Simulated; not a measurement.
# C4H6GeOSe: results and run times by method

C4H6GeOSe (SMILES Oc1c[c]([GeH3])c[se]1) has 13 atoms, and is taken here as neutral and with spin multiplicity 1. A run at the CCSD(T)/def2-SVP level (164 basis functions) needed 4.3 min, on 2 threads of an AMD EPYC (Zen 3). Every run below took under five minutes.

Neighbour distances include: C–Se 1.89 to 1.90 Å, Ge–C 1.95 Å, C–O 1.35 Å, C–C 1.37 to 1.44 Å. Single points, run with an electronic-structure code. Hardware for each run: 2 threads of an AMD EPYC (Zen 3).

| Method | Basis | Energy (hartree) | Correlation energy (hartree) | Wall time | Notes |
| --- | --- | --- | --- | --- | --- |
| MP2 | def2-TZVPP (335 functions) | −4706.48716 | −1.40924 | 47 s | 23 frozen orbitals |
| CCSD(T) | def2-SVP (164 functions) | −4705.50433 | −1.25329 | 4.3 min | 23 frozen orbitals |

No ratio is drawn from the two times, since the runs differ in settings.

Another geometry was used too. Neighbour distances include: C–Se 1.87 to 1.89 Å, Ge–C 1.94 Å, C–O 1.35 Å, C–C 1.36 to 1.42 Å. Single point, computed with an electronic-structure code. Settings: def2-SVP (164 functions); no search from other starts. r²SCAN-D4 took 7.5 s on 2 threads of an AMD EPYC (Zen 3). Result: energy −4708.91701 hartree, HOMO–LUMO gap 4.25 eV.

The CCSD(T)/def2-SVP run was launched with `dft run input.yaml --threads 2 --pin off --max-ram 5220MiB --events-out events.jsonl --progress --plain --runs-dir runs`.

Times are wall-clock times, each measured once on a host shared with other jobs, which makes it rough. The program was a development build of December 2026, and later builds may differ in speed. Unless noted, its times include a search for a lower state from other starts. The results hold for the settings shown, and need not be converged.
